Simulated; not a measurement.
The cost of calculations on C2H6Cl2Se2Sn

C2H6Cl2Se2Sn (SMILES C[Se][Sn]([Cl])([Cl])[Se]C) has 13 atoms, and is taken here as neutral and with spin multiplicity 1. A run at the CCSD(T)/def2-TZVPP level (376 basis functions) took 41 s, on one NVIDIA H100 GPU and 4 threads of an AMD EPYC 7R13 (Zen 3).

Neighbour distances: Sn–Se 2.50 Å, Sn–Cl 2.32 Å, C–Se 1.96 Å, C–H 1.09 Å. Single points, computed with an electronic-structure code. Settings: core potential. Each run used one NVIDIA H100 GPU and 4 threads of an AMD EPYC 7R13 (Zen 3).

Method     Basis                       Energy (hartree)  Correlation energy (hartree)  HOMO–LUMO gap (eV)  Dipole (D)  Wall time  Notes
BLYP-D4    def2-TZVPP (376 functions)  −6017.85241       –                             2.75                –           8.0 s
revPBE-D4  def2-TZVPP (376 functions)  −6017.34943       –                             2.89                –           7.5 s
B97M-V     def2-TZVPP (376 functions)  −6016.74711       –                             3.50                –           8.5 s
r²SCAN-D4  def2-TZVPP (376 functions)  −6017.81431       –                             3.25                3.87        4.7 s      also forces
HSE06-D4   def2-TZVPP (376 functions)  −6016.89648       –                             4.04                –           9.5 s
PBE0-D4    def2-TZVPP (376 functions)  −6016.91254       –                             4.80                –           6.5 s
ωB97X-V    def2-TZVPP (376 functions)  −6017.23846       –                             9.06                –           14 s
PBE-QIDH   def2-TZVPP (376 functions)  −6015.89205       –                             –                   –           11 s       34 frozen orbitals
MP2        def2-QZVPP (694 functions)  −6014.09154       −2.47568                      –                   –           9.5 s      34 frozen orbitals
RPA@PBE    def2-TZVPP (376 functions)  −6013.84471       −2.45935                      –                   –           9.0 s      34 frozen orbitals
CCSD(T)    def2-TZVPP (376 functions)  −6013.19464       −1.70513                      –                   –           41 s       34 frozen orbitals

No ratio to BLYP-D4/def2-TZVPP is drawn for the higher levels, because of different settings or a GPU on a shared host.

The CCSD(T)/def2-TZVPP run was launched with:
    dft run in.yaml --threads 4 --pin off --events-out ev --progress --plain --max-ram 66560MiB --backend cuda --devices 0, --max-vram 37GiB

Each time is the wall time of a single run on a shared host, where other jobs can slow it. Other jobs may have used the GPU too. The program was a development build of December 2026, and later builds may differ in speed. Unless noted, its times include a search for a lower state from other starts. The results hold for the settings shown, and need not be converged.
